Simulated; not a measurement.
# What PBE and CCSD(T) cost for SnNH2Te

SnNH2Te has 5 atoms, and is taken here with a charge of +1 and with spin multiplicity 1. A run at the CCSD(T)/def2-TZVPP level (159 basis functions) needed 32 s, on 2 threads of an Arm Neoverse V2. Every run below took under a minute.

Neighbour distances: Sn–Te 2.69 Å, N–Te 2.12 Å, Sn–N 2.28 Å, N–H 1.01 Å. Single points, run with an electronic-structure code. Settings: def2-TZVPP (159 functions); core potential. Hardware for each run: 2 threads of an Arm Neoverse V2.
- PBE-D4: 2.3 s; energy −538.04430 hartree
- r²SCAN-D4: 4.9 s; energy −538.25896 hartree
- B3LYP-D4: 3.0 s; energy −538.27712 hartree
- PBE0-D4: 3.2 s; energy −538.06198 hartree, HOMO–LUMO gap 3.90 eV
- ωB97M-V: 11 s; energy −538.00456 hartree
- CCSD(T) (9 frozen orbitals): 32 s; energy −536.77192 hartree, correlation energy −0.96956 hartree

With matching settings and hardware, r²SCAN-D4 took about 2.1 times as long as PBE-D4, ωB97M-V about 4.8 times and CCSD(T) about 14 times.

The CCSD(T) run was launched with `dft run in.yaml --threads 2 --pin off --events-out ev --progress --plain --max-ram 4352MiB`.

Each time is the wall time of a single run on a shared host, where other jobs can slow it. The times of the program are those of a development build of December 2026. Unless noted, its times include a search for a lower state from other starts. The results hold for the settings shown, and need not be converged.
